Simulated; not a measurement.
# How long does CCSD(T) take for CuInSiH3F?

CuInSiH3F has 7 atoms, and is taken here as neutral and with spin multiplicity 1. A run at the CCSD(T)/def2-SVP level (104 basis functions) took 10 s, on 2 threads of an Intel Xeon 6975P-C (Granite Rapids). Every run below took under a minute.

Neighbour distances include: Cu–In 2.57 Å, Cu–Si 2.30 Å, Si–F 1.73 Å, Cu–H 1.58 Å. Single points, run with an electronic-structure code. Settings: core potential. Hardware for each run: 2 threads of an Intel Xeon 6975P-C (Granite Rapids).

| Method | Basis | Energy (hartree) | Correlation energy (hartree) | HOMO–LUMO gap (eV) | Dipole (D) | Wall time | Notes |
| --- | --- | --- | --- | --- | --- | --- | --- |
| PBE0 | def2-TZVPD (214 functions) | −2221.46959 | – | 4.10 | 2.32 | 6.0 s | also forces |
| MP2 | def2-TZVPP (229 functions) | −2219.93301 | −1.57298 | – | – | 5.4 s | 15 frozen orbitals |
| CCSD(T) | def2-SVP (104 functions) | −2218.70154 | −0.80687 | – | – | 10 s | 15 frozen orbitals |

No ratio to PBE0/def2-TZVPD is drawn for MP2/def2-TZVPP or CCSD(T)/def2-SVP, since the runs differ in settings.

The CCSD(T)/def2-SVP run was launched with `dft run input.yaml --threads 2 --pin off --max-ram 4350MiB --events-out events.jsonl --progress --plain --runs-dir runs`.

Each time is the wall time of a single run on a shared host, where other jobs can slow it. The program was a development build of December 2026, and later builds may differ in speed. Unless noted, its times include a search for a lower state from other starts. Results belong to these settings; their convergence is not shown here.
